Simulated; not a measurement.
# How long does PBE0 take for Ge19AsH30?

Ge19AsH30 has 50 atoms, and is taken here as neutral and with spin multiplicity 2. A run at the PBE0-D4/def2-TZVP level (1140 basis functions) took 25 s, on one NVIDIA H100 GPU and 11 threads of an AMD EPYC 7R13 (Zen 3).

Neighbour distances: Ge–As 2.46 Å, Ge–Ge 2.44 to 2.50 Å, As–H 1.54 Å, Ge–H 1.55 to 1.58 Å. Single points, run with an electronic-structure code. Settings: def2-TZVP (1140 functions); unrestricted; no search from other starts; density fitting. Each run used one NVIDIA H100 GPU and 11 threads of an AMD EPYC 7R13 (Zen 3).

| Method | Energy (hartree) | Wall time | Notes |
| --- | --- | --- | --- |
| PBE-D4 | −41711.06037 | 11 s | started from an earlier run |
| r²SCAN-D4 | −41717.18789 | 13 s | started from an earlier run |
| PBE0-D4 | −41712.17450 | 25 s |  |

No ratio to PBE-D4 is drawn for r²SCAN-D4 or PBE0-D4, because of different settings or a start from an earlier run.

The PBE0-D4 run was launched with `dft run in.yaml --threads 11 --pin off --events-out ev --progress --plain --max-ram 174080MiB --backend cuda --devices 0, --max-vram 75GiB`.

Times are wall-clock times, each measured once on a host shared with other jobs, which makes it rough. The times of the program are those of a development build of December 2026. The results hold for the settings shown, and need not be converged.
